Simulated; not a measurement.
# What PBEsol and HSE06 cost for GeSi23O48

The system is a periodic cell of composition GeSi23O48. A run at the HSE06 level (72 atoms, 1×1×1 k mesh) needed 9.4 s, on one NVIDIA GB200 GPU and 8 threads of an Arm Neoverse V2.

Cell: 72 atoms, edges of 9.895, 9.911 and 10.895 Å, angles of 90°, 90° and 120°, 12.85 Å³ per atom. Single point with forces, populations and analysis of states, computed with an electronic-structure code. Settings: plane waves to 420 eV with PAW; a 1×1×1 k mesh; no spin polarisation. HSE06 took 9.4 s on one NVIDIA GB200 GPU and 8 threads of an Arm Neoverse V2. Result: gap 7.46 eV, largest force 0.343 eV/Å.

Starting cell: 72 atoms, space group P1, edges of 9.906, 9.906 and 10.915 Å, angles of 90°, 90° and 120°, 12.88 Å³ per atom. Relaxation of the atoms and part of the cell, computed with an electronic-structure code. Further output: populations. Settings: plane waves to 420 eV with PAW; a 1×1×1 shifted k mesh; no spin polarisation; symmetry off. PBEsol took 3.7 s on one NVIDIA GB200 GPU and 8 threads of an Arm Neoverse V2. Result: relaxed volume 12.85 Å³/atom, gap 5.98 eV.

The HSE06 run was launched with `dft run in.yaml --threads 8 --pin off --max-ram 118750MiB --runs-dir r --events-out ev --progress --plain --backend cuda --devices 0, --max-vram 170GiB`.

Each time is the wall time of a single run on a shared host, where other jobs can slow it. Other jobs may have used the GPU too. The times of the program are those of a development build of December 2026. Gaps are read on the k mesh, which can miss the band edges. The 1×1×1 mesh is coarse, and a denser one would cost more. Results belong to these settings; their convergence is not shown here.
